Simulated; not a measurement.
# What wPBEh and PBE0 cost for CH6HfO3S

CH6HfO3S has 12 atoms, and is taken here with a charge of −1 and with spin multiplicity 2. A run at the PBE0/def2-SVPD level (199 basis functions) finished in 15 s, on 2 threads of an Arm Neoverse V1.

Neighbour distances include: Hf–S 2.46 Å, Hf–O 1.92 to 1.93 Å, C–S 1.83 Å, O–H 0.95 Å. Single point, computed with an electronic-structure code. Settings: def2-SVPD (199 functions); unrestricted; no search from other starts; core potential. PBE0 took 15 s on 2 threads of an Arm Neoverse V1. Result: energy −713.07458 hartree.

Neighbour distances include: Hf–S 2.46 Å, Hf–O 1.92 to 1.93 Å, C–S 1.83 Å, O–H 0.95 Å. Single point with forces, computed with an electronic-structure code. Settings: def2-SVP (136 functions); unrestricted; core potential. wPBEh took 14 s on 4 threads of an Arm Neoverse V2. Result: energy −713.06208 hartree.

The PBE0/def2-SVPD run was launched with `dft run input.yaml --threads 2 --pin off --max-ram 6090MiB --events-out events.jsonl --progress --plain --runs-dir runs`.

Each time is the wall time of a single run on a shared host, where other jobs can slow it. The times of the program are those of a development build of December 2026. Unless noted, its times include a search for a lower state from other starts. The results hold for the settings shown, and need not be converged.
